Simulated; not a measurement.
The cost of calculations on MoTl2S3

The system is a crystal of composition MoTl2S3. A run at the r²SCAN level (6 atoms, 6×6×10 k mesh) took 69 s, on 1 thread of an Arm Neoverse N1. Every run below took under five minutes.

Starting cell: 6 atoms, space group P-62m, edges of 6.629, 6.629 and 4.710 Å, angles of 90°, 90° and 120°, 29.87 Å³ per atom. Relaxation of cell and atoms, computed with an electronic-structure code. Further output: populations. Settings: plane waves to 420 eV with PAW; a 2×2×3 k mesh; spin-polarised. PBE took 3.0 min on 1 thread of an Arm Neoverse N1. Result: relaxed volume 34.75 Å³/atom, no gap, net moment 1.33 μB.

Another cell: 6 atoms, space group P-62m, edges of 7.360, 7.360 and 3.199 Å, angles of 90°, 90° and 120°, 25.01 Å³ per atom. Single point with forces and stress, computed with an electronic-structure code. Settings: plane waves to 500 eV with PAW; a 6×6×10 k mesh; no spin polarisation. r²SCAN took 69 s on 1 thread of an Arm Neoverse N1. Result: no gap, pressure −1.0 GPa, largest force 0.042 eV/Å.

The r²SCAN run was launched with:
    dft run input.yaml --threads 1 --pin off --max-ram 2560MiB --backend cpu --events-out ev --progress --plain --runs-dir out

Times are wall-clock times, each measured once on a host shared with other jobs, which makes it rough. The times of the program are those of a development build of December 2026. The 2×2×3 mesh is coarse, and a denser one would cost more. Results belong to these settings; their convergence is not shown here.
